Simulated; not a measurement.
# Timings for C2H3NS: LDA and PBE0-DH

C2H3NS (SMILES N=CC=S) has 7 atoms, and is taken here as neutral and with spin multiplicity 3, which need not be its ground state. A run at the PBE0-DH/def2-SVP level (75 basis functions) took 7.5 s, on 2 threads of an Arm Neoverse V1. Every run below took under ten seconds.

Neighbour distances include: C–S 1.61 Å, C–N 1.26 Å, C–C 1.48 Å, N–H 1.03 Å. Single points, computed with an electronic-structure code. Settings: unrestricted. Hardware for each run: 2 threads of an Arm Neoverse V1.

| Method | Basis | Energy (hartree) | Wall time | Notes |
| --- | --- | --- | --- | --- |
| LDA | def2-TZVPP (177 functions) | −528.38026 | 2.7 s |  |
| PBE0-DH | def2-SVP (75 functions) | −530.29009 | 7.5 s | 8 frozen orbitals; also forces |

No cost ratio is given, since the runs differ in settings.

The PBE0-DH/def2-SVP run was launched with `dft run in.yaml --threads 2 --pin off --events-out ev --progress --plain --max-ram 4352MiB`.

Times are wall-clock times, each measured once on a host shared with other jobs, which makes it rough. The times of the program are those of a development build of December 2026. Unless noted, its times include a search for a lower state from other starts. The results hold for the settings shown, and need not be converged.
